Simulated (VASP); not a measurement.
# HfOs3 at 3 levels of theory: results, times and hardware

The system is a crystal of composition HfOs3. A relaxation of cell and atoms at the r²SCAN level (4 atoms, 5×5×5 k mesh) finished in 3.6 min in VASP, with 1 MPI rank on an Intel Xeon Platinum 8488C (Sapphire Rapids). Every run below took under five minutes.

Starting cell: 4 atoms, space group Fm-3m, edges of 4.462 Å, angles of 60°, 15.70 Å³ per atom. Relaxations of cell and atoms, run with VASP 6.6.1. Settings: no spin polarisation.

| Method | Basis | k mesh | Relaxed volume (Å³/atom) | Gap (eV) | Wall time | Hardware |
| --- | --- | --- | --- | --- | --- | --- |
| LDA | PAW (Hf_pv, Os), 600 eV | 7×7×7 | 15.22 | none | 69 s | 1 MPI rank, Intel Xeon |
| PBE | PAW (Hf_pv, Os), 600 eV | 6×6×6 | 15.97 | none | 75 s | 1 MPI rank, AMD EPYC (Zen 5) |
| r²SCAN | PAW (Hf_pv, Os), 660 eV | 5×5×5 | 15.69 | none | 3.6 min | 1 MPI rank, Intel Xeon Platinum 8488C (Sapphire Rapids) |

No ratio to PBE is drawn for r²SCAN, since the runs differ in hardware and settings. The time of r²SCAN includes a first relaxation with PBE, which took 54 s.

Each step of the r²SCAN run was launched with `mpirun -np 1 vasp_std > vasp.out`.

Times are wall-clock times, each measured once on a shared host, where other jobs can slow it. The results hold for the settings shown, and need not be converged.
